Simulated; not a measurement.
How long does HSE06 take for GeSi52?

The system is a supercell of composition GeSi52 with a charge of +1 per cell. A run at the HSE06 level (53 atoms, 1×1×1 shifted k mesh) took 2.9 min, on 8 threads of an Arm Neoverse V2, building on an earlier run.

Cell: 53 atoms, edges of 11.603 Å, angles of 60°, 20.84 Å³ per atom. Single points with forces, computed with an electronic-structure code. Settings: spin-polarised; total moment held. Hardware for each run: 8 threads of an Arm Neoverse V2.

Method  Basis                         k mesh         Gap (eV)  Largest force (eV/Å)  Net moment (μB)  Wall time  Notes
r²SCAN  PAW (an earlier set), 500 eV  2×2×2 shifted  none      0.183                 1.00             1.8 min
HSE06   PAW (an earlier set), 420 eV  1×1×1 shifted  –         0.493                 –                2.9 min    started from an earlier run; also populations, field gradients and analysis of states

No ratio is drawn from the two times, since the runs differ in settings. At one k point in this cell, the results of HSE06 may be off.

The HSE06 run was launched with:
    dft run input.yaml --threads 8 --pin off --max-ram 18841MiB --backend cpu --events-out ev --progress --plain --runs-dir out

Each time is the wall time of a single run on a shared host, where other jobs can slow it. The program was a development build of December 2026, and later builds may differ in speed. With spin, its times can include a search for a lower state. Results belong to these settings; their convergence is not shown here.
